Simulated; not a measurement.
# Timings for C10H10Cl2Zr: PBE, PBE-QIDH and more

C10H10Cl2Zr has 23 atoms, and is taken here as neutral and with spin multiplicity 3, which need not be its ground state. A run at the PBE-QIDH/def2-TZVP level (484 basis functions) finished in 24 s, on one NVIDIA H100 GPU and 11 threads of an AMD EPYC 7R13 (Zen 3). Every run below took under a minute.

Neighbour distances: Zr–Cl 2.42 to 2.43 Å, Zr–C 2.51 to 2.56 Å, C–C 1.42 to 1.43 Å, C–H 1.10 Å. Single points, computed with an electronic-structure code. Settings: def2-SVP (257 functions); unrestricted; no search from other starts; core potential. Each run used 4 threads of an Arm Neoverse V2.

| Method | Energy (hartree) | Wall time | Notes |
| --- | --- | --- | --- |
| PBE-D4 | −1353.23435 | 15 s | started from an earlier run |
| r²SCAN-D4 | −1353.82438 | 36 s | started from an earlier run |
| PBE0-D4 | −1353.32205 | 37 s |  |

No ratio to PBE-D4 is drawn for r²SCAN-D4 or PBE0-D4, because of different settings or a start from an earlier run.

Another geometry was used too. Neighbour distances: Zr–Cl 2.42 Å, Zr–C 2.50 to 2.54 Å, C–C 1.40 to 1.42 Å, C–H 1.08 Å. Single point with forces, computed with an electronic-structure code. Settings: def2-TZVP (484 functions); unrestricted; core potential. PBE-QIDH (20 frozen orbitals) took 24 s on one NVIDIA H100 GPU and 11 threads of an AMD EPYC 7R13 (Zen 3). Result: energy −1353.71642 hartree.

The PBE-QIDH/def2-TZVP run was launched with `dft run in.yaml --threads 11 --pin off --events-out ev --progress --plain --max-ram 110592MiB --backend cuda --devices 0, --max-vram 75GiB`.

Each time is the wall time of a single run on a shared host, where other jobs can slow it. The program was a development build of December 2026, and later builds may differ in speed. Unless noted, its times include a search for a lower state from other starts. Results belong to these settings; their convergence is not shown here.
